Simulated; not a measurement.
Timings for C3H6F: r²SCAN, CCSD(T) and more

C3H6F (SMILES CC[CH-]F) has 10 atoms, and is taken here with a charge of −1 and with spin multiplicity 1. A run at the CCSD(T)/def2-SVPD level (131 basis functions) needed 23 s, on 2 threads of an Arm Neoverse V1. Every run below took under a minute.

Neighbour distances: C–F 1.51 Å, C–C 1.51 to 1.53 Å, C–H 1.10 to 1.13 Å. Single points, computed with an electronic-structure code. Each run used 2 threads of an Arm Neoverse V1.

Method   Basis                        Energy (hartree)  Correlation energy (hartree)  HOMO–LUMO gap (eV)  Wall time  Notes
PBE0     def2-TZVPD (205 functions)   −217.55234        –                             3.11                4.5 s      also forces
MP2      def2-TZVPPD (253 functions)  −217.32439        −0.79889                      –                   5.7 s      4 frozen orbitals
CCSD(T)  def2-SVPD (131 functions)    −217.00943        −0.72699                      –                   23 s       4 frozen orbitals

No ratio to PBE0/def2-TZVPD is drawn for MP2/def2-TZVPPD or CCSD(T)/def2-SVPD, since the runs differ in settings. The highest filled level lies above zero in at least one run, where the extra charge is then held only by the finite basis.

Another geometry was used too. Neighbour distances: C–F 1.51 Å, C–C 1.53 to 1.54 Å, C–H 1.09 to 1.13 Å. Single point, run with an electronic-structure code. Settings: def2-SVPD (131 functions); no search from other starts. r²SCAN-D4 took 2.2 s on 2 threads of an Arm Neoverse V1. Result: energy −217.43488 hartree.

The CCSD(T)/def2-SVPD run was launched with:
    dft run input.yaml --threads 2 --pin off --max-ram 4350MiB --events-out events.jsonl --progress --plain --runs-dir runs

Each time is the wall time of a single run on a shared host, where other jobs can slow it. The program was a development build of December 2026, and later builds may differ in speed. Unless noted, its times include a search for a lower state from other starts. The results hold for the settings shown, and need not be converged.
